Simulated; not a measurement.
# Cs2LiFeC6N6: results and run times by method

The system is a crystal of composition Cs2LiFeC6N6. A run at the r²SCAN level (16 atoms, 6×6×6 k mesh) needed 5.8 min, on 1 thread of an Arm Neoverse V2. Every run below took under ten minutes.

Cell: 16 atoms, space group Fm-3m, edges of 7.475 Å, angles of 60°, 18.46 Å³ per atom. Single points with forces, stress, populations and field gradients, run with an electronic-structure code. Settings: a 6×6×6 k mesh; spin-polarised. Hardware for each run: 1 thread of an Arm Neoverse V2.
- PBE (plane waves to 420 eV with PAW; also fields on a grid): 74 s; no gap, pressure 0.5 GPa, largest force 0.003 eV/Å, net moment 1.00 μB
- r²SCAN (plane waves to 500 eV with PAW): 5.8 min; no gap, pressure −1.5 GPa, largest force 0.886 eV/Å, net moment 1.00 μB

No ratio is drawn from the two times, since the runs differ in settings.

The r²SCAN run was launched with `dft run input.yaml --threads 1 --pin off --max-ram 3072MiB --backend cpu --events-out ev --progress --plain --runs-dir out`.

Each time is the wall time of a single run on a shared host, where other jobs can slow it. The program was a development build of December 2026, and later builds may differ in speed. With spin, its times can include a search for a lower state. The results hold for the settings shown, and need not be converged.
